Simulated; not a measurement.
# What HF and r²SCAN cost for GeSbNHCl

GeSbNHCl (SMILES [NH]=[Sb]#[Ge][Cl]) has 5 atoms, and is taken here as neutral and with spin multiplicity 1. A run at the r²SCAN-D4/def2-SVP level (95 basis functions) finished in 3.6 s, on 1 thread of an AMD EPYC 7R43 (Zen 3). Every run below took under ten seconds.

Neighbour distances: Ge–Sb 2.66 Å, Sb–N 1.87 Å, Ge–Cl 2.16 Å, N–H 1.03 Å. Single points, computed with an electronic-structure code. Each one ran with 1 thread of an AMD EPYC 7R43 (Zen 3).
- r²SCAN-D4 (def2-SVP, 95 functions; no search from other starts; core potential): 3.6 s; energy −2832.37319 hartree, HOMO–LUMO gap 1.49 eV
- HF (STO-3G, 60 functions): 3.3 s; energy −8811.95423 hartree

No cost ratio is given, since the runs differ in settings.

The r²SCAN-D4/def2-SVP run was launched with `dft run input.yaml --threads 1 --pin off --max-ram 2610MiB --events-out events.jsonl --progress --plain --runs-dir runs`.

Each time is the wall time of a single run on a shared host, where other jobs can slow it. The program was a development build of December 2026, and later builds may differ in speed. Unless noted, its times include a search for a lower state from other starts. The results hold for the settings shown, and need not be converged.
